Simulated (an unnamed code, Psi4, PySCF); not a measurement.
# CBF5 at 16 levels of theory: results, times and hardware

CBF5 (SMILES FB(F)C(F)(F)F) has 7 atoms, and is taken here as neutral and with spin multiplicity 1. A run at the CCSD(T)/def2-TZVPP level (217 basis functions) finished in 2.9 min in the unnamed code, on 4 threads of an Arm Neoverse V2.

Neighbour distances: C–F 1.34 Å, B–F 1.30 to 1.31 Å, B–C 1.62 Å. Single points, run with the unnamed code. Each one ran with 4 threads of an Arm Neoverse V2.

| Method | Basis | Energy (hartree) | Correlation energy (hartree) | HOMO–LUMO gap (eV) | Dipole (D) | Wall time | Notes |
| --- | --- | --- | --- | --- | --- | --- | --- |
| LDA | def2-TZVPP (217 functions) | −558.78604 | – | 6.42 | – | 1.3 s |  |
| BLYP-D4 | def2-TZVPP (217 functions) | −562.50224 | – | 6.66 | – | 1.3 s |  |
| B97M-V | def2-TZVPP (217 functions) | −562.37831 | – | 7.54 | – | 6.5 s |  |
| r²SCAN-D4 | def2-TZVPP (217 functions) | −562.31163 | – | 7.38 | 0.87 | 3.2 s | also forces |
| HSE06-D4 | def2-TZVPP (217 functions) | −561.97708 | – | 8.68 | – | 2.3 s |  |
| LC-ωPBE | def2-TZVPP (217 functions) | −562.23024 | – | 14.80 | – | 1.7 s |  |
| PBE0-D4 | def2-TZVPP (217 functions) | −562.00015 | – | 9.48 | – | 1.9 s |  |
| PBE-QIDH | def2-TZVPP (217 functions) | −561.92890 | – | – | – | 3.8 s | 7 frozen orbitals |
| MP2 | def2-QZVPP (399 functions) | −561.76916 | −1.61659 | – | – | 13 s | 7 frozen orbitals |
| RPA@PBE | def2-TZVPP (217 functions) | −562.24632 | −2.20795 | – | – | 3.7 s | 7 frozen orbitals |
| CCSD(T) | def2-TZVPP (217 functions) | −561.65878 | −1.53062 | – | – | 2.9 min | 7 frozen orbitals |

With matching settings and hardware, PBE-QIDH/def2-TZVPP took about 2.8 times as long as LDA/def2-TZVPP, RPA@PBE/def2-TZVPP about 2.8 times and CCSD(T)/def2-TZVPP about 130 times. No ratio to LDA/def2-TZVPP is drawn for r²SCAN-D4/def2-TZVPP or MP2/def2-QZVPP, since the runs differ in settings.

Neighbour distances: C–F 1.34 Å, B–F 1.30 to 1.31 Å, B–C 1.62 Å. Single points, run with Psi4 1.11. Settings: density fitting.

| Method | Basis | Energy (hartree) | Correlation energy (hartree) | HOMO–LUMO gap (eV) | Dipole (D) | Hardware | Notes |
| --- | --- | --- | --- | --- | --- | --- | --- |
| PBE-D4 | def2-TZVPP (217 functions) | −561.99975 | – | 6.59 | 0.83 | 2 threads, Intel Xeon at 2.5 GHz (Skylake/Cascade Lake) |  |
| r²SCAN-D4 | def2-TZVPP (217 functions) | −562.31174 | – | 7.38 | 0.86 | 2 threads, AMD EPYC 7R43 (Zen 3) |  |
| ωB97M-V | def2-TZVPP (217 functions) | −562.41876 | – | 14.06 | 0.93 | 2 threads, AMD EPYC 7R43 (Zen 3) |  |
| MP2 | def2-QZVPP (399 functions) | −561.76846 | −1.61608 | – | – | 2 threads, Intel Xeon at 2.5 GHz (Skylake/Cascade Lake) | 7 frozen orbitals; density fitting for correlation |

No ratio to PBE-D4/def2-TZVPP is drawn for r²SCAN-D4/def2-TZVPP, ωB97M-V/def2-TZVPP or MP2/def2-QZVPP, since the runs differ in hardware or settings.

Another geometry was used too. Neighbour distances: C–F 1.33 to 1.34 Å, B–F 1.30 to 1.31 Å, B–C 1.61 Å. Single points, run with PySCF 2.14.0 (with in-house routines). Settings: density fitting.

| Method | Basis | Energy (hartree) | HOMO–LUMO gap (eV) | Dipole (D) | Hardware |
| --- | --- | --- | --- | --- | --- |
| BLYP-D3(BJ) | def2-SVP (98 functions) | −561.80998 | 6.58 | 0.71 | 1 thread, Arm Neoverse N1 |
| r²SCAN-D3(BJ) | def2-TZVP (217 functions) | −562.31128 | 7.38 | 0.80 | 1 thread, Arm Neoverse V2 |
| M06-2X | def2-TZVP (217 functions) | −562.36191 | 12.20 | 0.87 | 1 thread, Arm Neoverse V2 |

The CCSD(T)/def2-TZVPP run was launched with `dft run in.yaml --threads 4 --pin off --events-out ev --progress --plain --max-ram 10444MiB`.

Times are wall-clock times, each measured once on a shared host, where other jobs can slow it. The unnamed code was a development build of December 2026, and later builds may differ in speed. Unless noted, its times include a search for a lower state from other starts. Results belong to these settings; their convergence is not shown here.
